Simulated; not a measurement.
Ru28H3O at 3 levels of theory: results, times and hardware

The system is a slab of composition Ru28H3O. A relaxation of the atoms at the r²SCAN level (32 atoms, 8×8×1 k mesh) needed 4.4 min, on 8 threads of an AMD EPYC 9R45 (Zen 5). Every run below took under ten minutes.

Starting cell: 32 atoms, edges of 5.412, 5.412 and 30.246 Å, angles of 90°, 90° and 60°. Relaxations of the atoms, computed with an electronic-structure code. Further output: fields on a grid and field gradients. Settings: an 8×8×1 k mesh; no spin polarisation.

Method  Basis        Gap (eV)  Wall time  Hardware                                              Notes
LDA     PAW, 420 eV  none      4.7 min    8 threads, Intel Xeon Platinum 8259CL (Cascade Lake)
PBE     PAW, 420 eV  none      8.7 min    8 threads, Arm Neoverse V1                            also DOS
r²SCAN  PAW, 500 eV  none      4.4 min    8 threads, AMD EPYC 9R45 (Zen 5)

No ratio to PBE is drawn for r²SCAN, since the runs differ in hardware and settings.

The r²SCAN run was launched with:
    dft run input.yaml --threads 8 --pin off --max-ram 20480MiB --backend cpu --events-out ev --progress --plain --runs-dir out

Each time is the wall time of a single run on a shared host, where other jobs can slow it. The program was a development build of December 2026, and later builds may differ in speed. The results hold for the settings shown, and need not be converged.
